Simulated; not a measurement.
# What HF and r²SCAN cost for AlN2H3S

AlN2H3S has 7 atoms, and is taken here as neutral and with spin multiplicity 3, which need not be its ground state. A run at the r²SCAN-D4/def2-SVP level (79 basis functions) finished in 2.1 s, on 2 threads of an Arm Neoverse V2. Every run below took under ten seconds.

Neighbour distances: N–S 1.56 Å, Al–N 1.76 Å, N–H 1.01 to 1.03 Å. No bond of normal length joins AlNH2 and NHS, which come within 2.24 Å. Single points, run with an electronic-structure code. Settings: unrestricted. Each run used 2 threads of an Arm Neoverse V2.
- r²SCAN-D4 (def2-SVP, 79 functions; no search from other starts): 2.1 s; energy −751.44955 hartree
- HF (STO-3G, 31 functions): 0.26 s; energy −741.29611 hartree

No cost ratio is given, since the runs differ in settings.

The r²SCAN-D4/def2-SVP run was launched with `dft run input.yaml --threads 2 --pin off --max-ram 4350MiB --events-out events.jsonl --progress --plain --runs-dir runs`.

Times are wall-clock times, each measured once on a shared host, where other jobs can slow it. The program was a development build of December 2026, and later builds may differ in speed. Unless noted, its times include a search for a lower state from other starts. Results belong to these settings; their convergence is not shown here.
